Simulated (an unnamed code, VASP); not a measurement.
How long does r²SCAN take for SrMnPb2?

The system is a crystal of composition SrMnPb2. A run at the r²SCAN level (8 atoms, 8×8×8 k mesh) took 64 min in VASP, with 1 MPI rank on an AMD EPYC (Zen 5).

Cell: 8 atoms, space group I4/mmm, edges of 4.513, 4.513 and 11.835 Å, angles of 79°, 79° and 90°, 29.02 Å³ per atom. Single point with forces and stress, computed with VASP 6.6.1. Settings: plane waves to 550 eV with PAW (Mn_pv, Pb_d, Sr_sv); an 8×8×8 k mesh; no spin polarisation. r²SCAN took 64 min with 1 MPI rank on an AMD EPYC (Zen 5). Result: no gap, pressure −3.9 GPa, largest force 1.533 eV/Å.

The forces show that the atoms are well away from equilibrium. The time of r²SCAN includes a first step with PBE, which took 17 min.

Another cell: 8 atoms, space group I4/mmm, edges of 4.632, 4.632 and 12.145 Å, angles of 79°, 79° and 90°, 31.36 Å³ per atom. Single point with forces, stress, bands on a path, DOS, Bader charges, populations and fields on a grid, computed with the unnamed code. Settings: plane waves to 420 eV with PAW; an 8×8×8 k mesh; no spin polarisation; started from an earlier run; LDA. Result: no gap, pressure −8.8 GPa, largest force 1.767 eV/Å.

The forces show that the atoms are well away from equilibrium.

Each step of the r²SCAN run was launched with:
    mpirun -np 1 vasp_std > vasp.out

Each time is the wall time of a single run on a host shared with other jobs, which makes it rough. The unnamed code was a development build of December 2026. The results hold for the settings shown, and need not be converged.
